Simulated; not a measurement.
# Timings for CH5NbO4: HF and r²SCAN

CH5NbO4 has 11 atoms, and is taken here as neutral and with spin multiplicity 1. A run at the r²SCAN-D4/def2-SVP level (126 basis functions) finished in 3.6 s, on 2 threads of an Arm Neoverse V2. Every run below took under ten seconds.

Neighbour distances include: Nb–O 1.77 to 1.89 Å, O–O 1.37 Å, C–O 1.38 Å, Nb–H 1.66 Å. Single points, run with an electronic-structure code. Each one ran with 2 threads of an Arm Neoverse V2.
- r²SCAN-D4 (def2-SVP, 126 functions; no search from other starts; core potential): 3.6 s; energy −398.62995 hartree, HOMO–LUMO gap 3.69 eV
- HF (STO-3G, 57 functions): 0.52 s; energy −4051.85372 hartree

No ratio is drawn from the two times, since the runs differ in settings.

The r²SCAN-D4/def2-SVP run was launched with `dft run input.yaml --threads 2 --pin off --max-ram 6090MiB --events-out events.jsonl --progress --plain --runs-dir runs`.

Each time is the wall time of a single run on a host shared with other jobs, which makes it rough. The times of the program are those of a development build of December 2026. Unless noted, its times include a search for a lower state from other starts. Results belong to these settings; their convergence is not shown here.
